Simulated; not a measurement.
# CH6BO2 at 2 levels of theory: results, times and hardware

CH6BO2 has 10 atoms, and is taken here as neutral and with spin multiplicity 2. A geometry optimisation at the PBE0/6-31G* level (72 basis functions) took 21 s, on 2 threads of an Intel Xeon Platinum 8488C (Sapphire Rapids).

Neighbour distances at the start: B–O 1.36 Å, O–H 0.96 Å, C–H 1.09 to 1.11 Å. No bond of normal length joins BH2O2 and CH4, which come within 2.40 Å. Geometry optimisation, computed with an electronic-structure code. Settings: 6-31G* (72 functions); unrestricted. PBE0 took 21 s on 2 threads of an Intel Xeon Platinum 8488C (Sapphire Rapids). Result: energy −216.77580 hartree, dipole 1.72 D.

Neighbour distances at the start: B–O 1.35 Å, O–H 0.96 Å, C–H 1.10 to 1.11 Å. No bond of normal length joins BH2O2 and CH4, which come within 2.40 Å. Geometry optimisation, computed with an electronic-structure code. Settings: def2-SVP (86 functions); unrestricted. r²SCAN took 12 s on 4 threads of an Arm Neoverse V1. Result: energy −216.75845 hartree, dipole 1.61 D.

The PBE0/6-31G* run was launched with `dft run input.yaml --threads 2 --pin off --max-ram 3072MiB --backend cpu --events-out ev --progress --plain --runs-dir out`.

Times are wall-clock times, each measured once on a host shared with other jobs, which makes it rough. The times of the program are those of a development build of December 2026. Unless noted, its times include a search for a lower state from other starts. Results belong to these settings; their convergence is not shown here.
